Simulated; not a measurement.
What r²SCAN and CCSD(T) cost for BSiH5O4

BSiH5O4 (SMILES O[SiH2]OB(O)O) has 11 atoms, and is taken here as neutral and with spin multiplicity 1. A run at the CCSD(T)/def2-SVP level (113 basis functions) needed 17 s, on 2 threads of an Arm Neoverse V1. Every run below took under a minute.

Neighbour distances: Si–O 1.65 to 1.68 Å, B–O 1.36 to 1.37 Å, Si–H 1.48 to 1.49 Å, O–H 0.96 to 0.97 Å. Single points, run with an electronic-structure code. Hardware for each run: 2 threads of an Arm Neoverse V1.

Method   Basis                       Energy (hartree)  Correlation energy (hartree)  HOMO–LUMO gap (eV)  Dipole (D)  Wall time  Notes
PBE0     def2-SVPD (176 functions)   −617.71542        –                             8.41                1.92        6.3 s      also forces
MP2      def2-TZVPP (267 functions)  −617.58850        −1.16629                      –                   –           10 s       10 frozen orbitals
CCSD(T)  def2-SVP (113 functions)    −616.87566        −0.96985                      –                   –           17 s       10 frozen orbitals

No ratio to PBE0/def2-SVPD is drawn for MP2/def2-TZVPP or CCSD(T)/def2-SVP, since the runs differ in settings.

Another geometry was used too. Neighbour distances: Si–O 1.62 Å, B–O 1.34 to 1.37 Å, Si–H 1.46 Å, O–H 0.95 to 0.96 Å. Single point, computed with an electronic-structure code. Settings: def2-SVP (113 functions); no search from other starts. r²SCAN-D4 took 2.2 s on 2 threads of an Arm Neoverse V1. Result: energy −617.95516 hartree, HOMO–LUMO gap 7.91 eV.

The CCSD(T)/def2-SVP run was launched with:
    dft run input.yaml --threads 2 --pin off --max-ram 5220MiB --events-out events.jsonl --progress --plain --runs-dir runs

Each time is the wall time of a single run on a shared host, where other jobs can slow it. The times of the program are those of a development build of December 2026. Unless noted, its times include a search for a lower state from other starts. The results hold for the settings shown, and need not be converged.
